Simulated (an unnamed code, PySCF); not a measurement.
Timings for C2H5Zn: PBE, CCSD(T) and more

C2H5Zn has 8 atoms, and is taken here as neutral and with spin multiplicity 2. A run at the CCSD(T)/def2-SVP level (84 basis functions) needed 6.3 s in the unnamed code, on 8 threads of an Arm Neoverse V1.

Neighbour distances: Zn–C 2.03 Å, C–C 1.52 Å, C–H 1.10 to 1.11 Å. Single points, computed with the unnamed code. Settings: def2-SVP (84 functions); unrestricted. Each run used 8 threads of an Arm Neoverse V1.

Method   Energy (hartree)  Correlation energy (hartree)  Wall time  Notes
BLYP     −1858.27269       –                             0.71 s
PBE      −1857.85815       –                             0.67 s
r²SCAN   −1858.18017       –                             1.8 s
HF       −1856.10327       –                             0.38 s
B3LYP    −1858.30401       –                             1.0 s
PBE0-D4  −1857.90726       –                             0.99 s
ωB97M-V  −1858.09422       –                             3.9 s
B2PLYP   −1857.83275       –                             1.2 s      7 frozen orbitals
MP2      −1856.75106       −0.64779                      0.44 s     7 frozen orbitals
RPA@PBE  −1857.03398       −0.96167                      1.1 s      7 frozen orbitals
CCSD(T)  −1856.77882       −0.67555                      6.3 s      7 frozen orbitals

No ratio to PBE is drawn for the higher levels, because of different settings or searches for a lower state. MP2 gives 96 % of the correlation energy of CCSD(T).

Another geometry was used too. Neighbour distances: Zn–C 2.06 Å, C–C 1.52 Å, C–H 1.09 to 1.10 Å. Single points, run with PySCF 2.14.0. Settings: unrestricted; density fitting. Each run used 2 threads of an Intel Xeon 6975P-C (Granite Rapids).

Method     Basis                       Energy (hartree)  Correlation energy (hartree)  Dipole (D)  Notes
PBE-D4     def2-TZVPP (196 functions)  −1858.22192       –                             0.74
r²SCAN-D4  def2-TZVPP (196 functions)  −1858.53271       –                             0.63
PBE0-D4    def2-TZVPP (196 functions)  −1858.25298       –                             0.52
PBE-QIDH   def2-TZVPP (196 functions)  −1857.98708       –                             –           11 frozen orbitals
MP2        def2-TZVPP (196 functions)  −1857.28204       −0.84556                      –           11 frozen orbitals
CCSD(T)    def2-SVP (84 functions)     −1856.71559       −0.61163                      –           11 frozen orbitals

The CCSD(T)/def2-SVP (unnamed code) run was launched with:
    dft run in.yaml --threads 8 --pin off --max-ram 17400MiB --events-out events.jsonl --progress --plain --runs-dir runs

Each time is the wall time of a single run on a host shared with other jobs, which makes it rough. The times of the unnamed code are those of a development build of December 2026. Unless noted, its times include a search for a lower state from other starts. Results belong to these settings; their convergence is not shown here.
